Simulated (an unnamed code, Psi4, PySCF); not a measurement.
# How long does CCSD(T) take for C2H8AlN?

C2H8AlN (SMILES [CH3][Al]([CH3])[NH2]) has 12 atoms, and is taken here as neutral and with spin multiplicity 1. A run at the CCSD(T)/def2-TZVPP level (247 basis functions) needed 86 s in the unnamed code, on 4 threads of an Arm Neoverse V1.

Neighbour distances: Al–N 1.77 Å, Al–C 1.95 Å, N–H 1.01 Å, C–H 1.09 to 1.10 Å. Single points, run with the unnamed code. Each one ran with 4 threads of an Arm Neoverse V1.

| Method | Basis | Energy (hartree) | Correlation energy (hartree) | HOMO–LUMO gap (eV) | Dipole (D) | Wall time | Notes |
| --- | --- | --- | --- | --- | --- | --- | --- |
| BLYP-D4 | def2-TZVPP (247 functions) | −378.27665 | – | 5.31 | – | 1.7 s |  |
| revPBE-D4 | def2-TZVPP (247 functions) | −378.25171 | – | 5.43 | – | 1.6 s |  |
| B97M-V | def2-TZVPP (247 functions) | −378.26510 | – | 5.83 | – | 7.0 s |  |
| r²SCAN-D4 | def2-TZVPP (247 functions) | −378.22155 | – | 6.09 | 0.65 | 3.9 s | also forces |
| CAM-B3LYP-D4 | def2-TZVPP (247 functions) | −378.26909 | – | 9.75 | – | 2.6 s |  |
| HSE06-D4 | def2-TZVPP (247 functions) | −378.03793 | – | 6.77 | – | 2.5 s |  |
| PBE0-D4 | def2-TZVPP (247 functions) | −378.05276 | – | 7.54 | – | 2.3 s |  |
| B2PLYP | def2-TZVPP (247 functions) | −378.08993 | – | – | – | 4.0 s | 8 frozen orbitals |
| MP2 | def2-QZVPP (481 functions) | −377.59688 | −0.70307 | – | – | 17 s | 8 frozen orbitals |
| RPA@PBE | def2-TZVPP (247 functions) | −377.95782 | −1.11749 | – | – | 5.5 s | 8 frozen orbitals |
| CCSD(T) | def2-TZVPP (247 functions) | −377.60743 | −0.72787 | – | – | 86 s | 8 frozen orbitals |

On like hardware and at like settings, B2PLYP/def2-TZVPP took about 2.4 times as long as BLYP-D4/def2-TZVPP, RPA@PBE/def2-TZVPP about 3.2 times and CCSD(T)/def2-TZVPP about 51 times. No ratio to BLYP-D4/def2-TZVPP is drawn for r²SCAN-D4/def2-TZVPP or MP2/def2-QZVPP, since the runs differ in settings.

Neighbour distances: Al–N 1.77 Å, Al–C 1.95 Å, N–H 1.01 Å, C–H 1.09 to 1.10 Å. Single points, run with PySCF 2.14.0. Settings: def2-TZVPP (247 functions); density fitting. Each run used 2 threads of an Intel Xeon 6975P-C (Granite Rapids).

| Method | Energy (hartree) | Correlation energy (hartree) | HOMO–LUMO gap (eV) | Dipole (D) | Notes |
| --- | --- | --- | --- | --- | --- |
| PBE-D4 | −378.00925 | – | 5.43 | 0.67 |  |
| r²SCAN-D4 | −378.22175 | – | 6.12 | 0.65 |  |
| PBE0-D4 | −378.05291 | – | 7.55 | 0.61 |  |
| PBE-QIDH | −377.94257 | – | – | – | 8 frozen orbitals |
| MP2 | −377.53842 | −0.65882 | – | – | 8 frozen orbitals |
| CCSD(T) | −377.60799 | −0.72839 | – | – | 8 frozen orbitals |

MP2 gives 90 % of the correlation energy of CCSD(T).

Neighbour distances: Al–N 1.77 Å, Al–C 1.95 Å, N–H 1.01 Å, C–H 1.09 to 1.10 Å. Single points, run with Psi4 1.11. Settings: density fitting. Hardware for each run: 2 threads of an Intel Xeon 6975P-C (Granite Rapids).

| Method | Basis | Energy (hartree) | Correlation energy (hartree) | HOMO–LUMO gap (eV) | Dipole (D) | Notes |
| --- | --- | --- | --- | --- | --- | --- |
| PBE-D4 | def2-TZVPP (247 functions) | −378.00925 | – | 5.43 | 0.67 |  |
| r²SCAN-D4 | def2-TZVPP (247 functions) | −378.22171 | – | 6.12 | 0.65 |  |
| ωB97M-V | def2-TZVPP (247 functions) | −378.23601 | – | 11.32 | 0.63 |  |
| MP2 | def2-QZVPP (481 functions) | −377.59670 | −0.70287 | – | – | 8 frozen orbitals; density fitting for correlation |
| CCSD(T) | def2-TZVPP (247 functions) | −377.60798 | −0.72839 | – | – | 8 frozen orbitals; density fitting for correlation |

No ratio to PBE-D4/def2-TZVPP is drawn for the higher levels, since the runs differ in settings.

The CCSD(T)/def2-TZVPP (unnamed code) run was launched with `dft run in.yaml --threads 4 --pin off --events-out ev --progress --plain --max-ram 10444MiB`.

Each time is the wall time of a single run on a host shared with other jobs, which makes it rough. The unnamed code was a development build of December 2026, and later builds may differ in speed. Unless noted, its times include a search for a lower state from other starts. Results belong to these settings; their convergence is not shown here.
